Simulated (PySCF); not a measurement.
# What CAM-B3LYP and PBE0 cost for C3H5BO2

C3H5BO2 (SMILES [BH2-]1OC=CC=[O+]1) has 11 atoms, and is taken here as neutral and with spin multiplicity 1. An NMR calculation at the PBE0/pcSseg-1 level (127 basis functions) finished in 6.6 s in PySCF, on 1 thread of an Arm Neoverse V2. Every run below took under a minute.

Neighbour distances include: C–O 1.26 Å, B–O 1.54 Å, C–C 1.39 Å, C–H 1.09 to 1.10 Å. TDDFT calculation with polarisability, computed with PySCF 2.14.0 (with in-house routines). Settings: def2-SVPD (166 functions); density fitting; continuum solvent, dichloromethane. CAM-B3LYP (6 singlets) took 12 s on 1 thread of an Arm Neoverse V2. Result: lowest singlet excitation 3.86 eV, HOMO–LUMO gap 7.13 eV.

The geometry is the same as above. NMR calculation, computed with PySCF 2.14.0 (with in-house routines). Settings: pcSseg-1 (127 functions); density fitting; continuum solvent, dichloromethane. PBE0 took 6.6 s on 1 thread of an Arm Neoverse V2. Result: mean C shielding 24.5 ppm, mean H shielding 25.43 ppm, HOMO–LUMO gap 4.76 eV.

Each time is the wall time of a single run on a host shared with other jobs, which makes it rough. The results hold for the settings shown, and need not be converged.
